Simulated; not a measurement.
# How long does r²SCAN take for Ca2Al2SiH2O8?

The system is a periodic cell of composition Ca2Al2SiH2O8. A run at the r²SCAN level (30 atoms, 4×4×4 k mesh) took 84 s, on 1 thread of an Intel Xeon Platinum 8488C (Sapphire Rapids). Every run below took under five minutes.

Cell: 30 atoms, space group I-42m, edges of 7.637 Å, angles of 109.3°, 109.3° and 109.9°, 11.43 Å³ per atom. Single points with forces, stress, populations and field gradients, computed with an electronic-structure code. Settings: a 4×4×4 k mesh; no spin polarisation. Each run used 1 thread of an Intel Xeon Platinum 8488C (Sapphire Rapids).
- PBE (plane waves to 420 eV with PAW): 43 s; gap 4.71 eV, pressure 4.1 GPa, largest force 0.307 eV/Å
- r²SCAN (plane waves to 500 eV with PAW; also fields on a grid): 84 s; gap 5.35 eV, pressure −0.2 GPa, largest force 0.177 eV/Å

No ratio is drawn from the two times, since the runs differ in settings.

The r²SCAN run was launched with `dft run input.yaml --threads 1 --pin off --max-ram 2560MiB --backend cpu --events-out ev --progress --plain --runs-dir out`.

Each time is the wall time of a single run on a host shared with other jobs, which makes it rough. The program was a development build of December 2026, and later builds may differ in speed. Gaps are read on the k mesh, which can miss the band edges. Results belong to these settings; their convergence is not shown here.
